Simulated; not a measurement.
# InSi2H7: results and run times by method

InSi2H7 (SMILES [SiH3][InH][SiH3]) has 10 atoms, and is taken here as neutral and with spin multiplicity 3, which need not be its ground state. A run at the PBE0/def2-TZVPD level (205 basis functions) needed 55 s, on 1 thread of an Intel Xeon at 2.5 GHz (Skylake/Cascade Lake). Every run below took under a minute.

Neighbour distances: In–Si 2.59 Å, In–H 1.74 Å, Si–H 1.50 Å. Single point, run with an electronic-structure code. Settings: def2-TZVPD (205 functions); unrestricted; core potential. PBE0 took 55 s on 1 thread of an Intel Xeon at 2.5 GHz (Skylake/Cascade Lake). Result: energy −772.96043 hartree.

Another geometry was used too. Neighbour distances: In–Si 2.62 Å, In–H 1.83 Å, Si–H 1.48 Å. Single point, run with an electronic-structure code. Settings: def2-SVP (97 functions); unrestricted; no search from other starts; core potential. r²SCAN-D4 took 11 s on 1 thread of an Intel Xeon at 2.5 GHz (Skylake/Cascade Lake). Result: energy −773.00922 hartree.

The PBE0/def2-TZVPD run was launched with `dft run input.yaml --threads 1 --pin off --max-ram 2610MiB --events-out events.jsonl --progress --plain --runs-dir runs`.

Times are wall-clock times, each measured once on a shared host, where other jobs can slow it. The program was a development build of December 2026, and later builds may differ in speed. Unless noted, its times include a search for a lower state from other starts. Results belong to these settings; their convergence is not shown here.
